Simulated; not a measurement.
# Timings for Si2ClF2: r²SCAN, MP2 and more

Si2ClF2 has 5 atoms, and is taken here with a charge of +1 and with spin multiplicity 1. A run at the MP2/def2-TZVPP level (188 basis functions) took 15 s, on 1 thread of an AMD EPYC (Zen 3). Every run below took under a minute.

Neighbour distances: Si–Cl 2.03 Å, Si–Si 2.77 Å, Si–F 1.58 Å. Single points, computed with an electronic-structure code. Each run used 1 thread of an AMD EPYC (Zen 3).
- PBE0 (def2-TZVPD, 212 functions; also forces): 28 s; energy −1238.22983 hartree, HOMO–LUMO gap 4.26 eV
- MP2 (def2-TZVPP, 188 functions; 17 frozen orbitals): 15 s; energy −1237.07327 hartree, correlation energy −0.86384 hartree
- CCSD(T) (def2-SVP, 82 functions; 17 frozen orbitals): 12 s; energy −1236.26813 hartree, correlation energy −0.70053 hartree

No ratio to PBE0/def2-TZVPD is drawn for MP2/def2-TZVPP or CCSD(T)/def2-SVP, since the runs differ in settings.

Another geometry was used too. Neighbour distances: Si–Cl 1.96 Å, Si–Si 2.34 Å, Si–F 1.58 to 1.59 Å. Single point, computed with an electronic-structure code. Settings: def2-SVP (82 functions); no search from other starts. r²SCAN-D4 took 4.5 s on 1 thread of an AMD EPYC (Zen 3). Result: energy −1237.99487 hartree, HOMO–LUMO gap 2.35 eV.

The MP2/def2-TZVPP run was launched with `dft run input.yaml --threads 1 --pin off --max-ram 2610MiB --events-out events.jsonl --progress --plain --runs-dir runs`.

Times are wall-clock times, each measured once on a shared host, where other jobs can slow it. The times of the program are those of a development build of December 2026. Unless noted, its times include a search for a lower state from other starts. The results hold for the settings shown, and need not be converged.
